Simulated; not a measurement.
# Timings for Hf30NO64: PBE and r²SCAN

The system is a supercell of composition Hf30NO64 with a charge of −2 per cell. A run at the r²SCAN level (95 atoms, 1×1×1 k mesh) took 6.9 s, on one NVIDIA H100 GPU and 4 threads of an AMD EPYC 7R13 (Zen 3).

Cell: 95 atoms, edges of 10.323, 10.425 and 10.705 Å, angles of 90°, 99.7° and 90°, 11.96 Å³ per atom. Single points with forces, computed with an electronic-structure code. Settings: a 1×1×1 k mesh; spin-polarised; total moment held. Hardware for each run: one NVIDIA H100 GPU and 4 threads of an AMD EPYC 7R13 (Zen 3).
- PBE (plane waves to 420 eV with PAW (an earlier set); started from an earlier run): 3.5 s; gap 0.26 eV, largest force 0.027 eV/Å, net moment 1.00 μB
- r²SCAN (plane waves to 500 eV with PAW (an earlier set)): 6.9 s; gap 0.79 eV, largest force 0.625 eV/Å, net moment 1.00 μB

No ratio is drawn from the two times, since the runs differ in settings.

Times are wall-clock times, each measured once on a host shared with other jobs, which makes it rough. Other jobs may have used the GPU too. The times of the program are those of a development build of December 2026. With spin, its times can include a search for a lower state. Gaps lie between the cell's highest filled and lowest empty level on the k mesh. Results belong to these settings; their convergence is not shown here.
